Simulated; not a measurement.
# Timings for CH6BNSSi: PBE, CCSD(T) and more

CH6BNSSi (SMILES [SiH3]C1NBS1) has 11 atoms, and is taken here as neutral and with spin multiplicity 1. A run at the CCSD(T)/def2-TZVPP level (261 basis functions) needed 1.8 min, on 4 threads of an Arm Neoverse V2.

Neighbour distances include: C–S 1.85 Å, B–S 1.83 Å, Si–C 1.89 Å, C–N 1.45 Å. Single points, run with an electronic-structure code. Each one ran with 4 threads of an Arm Neoverse V2.

| Method | Basis | Energy (hartree) | Correlation energy (hartree) | HOMO–LUMO gap (eV) | Dipole (D) | Wall time | Notes |
| --- | --- | --- | --- | --- | --- | --- | --- |
| PBE-D4 | def2-TZVPP (261 functions) | −808.62229 | – | 4.86 | 2.25 | 2.4 s | also forces |
| r²SCAN-D4 | def2-TZVPP (261 functions) | −808.97310 | – | 5.38 | 2.31 | 4.8 s | also forces |
| PBE0-D4 | def2-TZVPP (261 functions) | −808.69804 | – | 6.98 | – | 2.9 s |  |
| ωB97M-V | def2-TZVPP (261 functions) | −808.99991 | – | 10.90 | 2.24 | 11 s | also forces |
| ωB97X-V | def2-TZVPP (261 functions) | −808.95975 | – | 11.36 | – | 7.5 s |  |
| B2PLYP | def2-TZVPP (261 functions) | −808.74196 | – | – | – | 6.0 s | 13 frozen orbitals |
| MP2 | def2-QZVPP (491 functions) | −807.90810 | −0.82958 | – | – | 20 s | 13 frozen orbitals |
| CCSD(T) | def2-TZVPP (261 functions) | −807.91421 | −0.86137 | – | – | 1.8 min | 13 frozen orbitals |

At the same numerical settings on the same kind of machine, r²SCAN-D4/def2-TZVPP took about 2.0 times as long as PBE-D4/def2-TZVPP, and ωB97M-V/def2-TZVPP about 4.6 times. No ratio to PBE-D4/def2-TZVPP is drawn for the other higher levels, since the runs differ in settings.

The CCSD(T)/def2-TZVPP run was launched with `dft run in.yaml --threads 4 --pin off --events-out ev --progress --plain --max-ram 10444MiB`.

Times are wall-clock times, each measured once on a host shared with other jobs, which makes it rough. The times of the program are those of a development build of December 2026. Unless noted, its times include a search for a lower state from other starts. Results belong to these settings; their convergence is not shown here.
